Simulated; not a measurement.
# What LDA and r²SCAN cost for SiO2

The system is a periodic cell of composition SiO2. A relaxation of the atoms at the r²SCAN level (24 atoms, 6×4×4 k mesh) finished in 2.9 min, on 4 threads of an Intel Xeon at 2.7 GHz. Every run below took under five minutes.

Starting cell: 24 atoms, space group Pccn, edges of 4.712, 8.093 and 8.531 Å, angles of 90°, 13.55 Å³ per atom. Relaxations of the atoms, computed with an electronic-structure code. Settings: a 6×4×4 k mesh; no spin polarisation.

| Method | Basis | Gap (eV) | Wall time | Hardware |
| --- | --- | --- | --- | --- |
| LDA | PAW, 420 eV | 5.50 | 87 s | 4 threads, virtual AMD Turin (Zen 5) |
| r²SCAN | PAW, 500 eV | 6.35 | 2.9 min | 4 threads, Intel Xeon at 2.7 GHz |

No ratio is drawn from the two times, since the runs differ in hardware and settings.

The r²SCAN run was launched with `dft run input.yaml --threads 4 --pin off --max-ram 10240MiB --backend cpu --events-out ev --progress --plain --runs-dir out`.

Times are wall-clock times, each measured once on a host shared with other jobs, which makes it rough. The program was a development build of December 2026, and later builds may differ in speed. Gaps are read on the k mesh, which can miss the band edges. The results hold for the settings shown, and need not be converged.
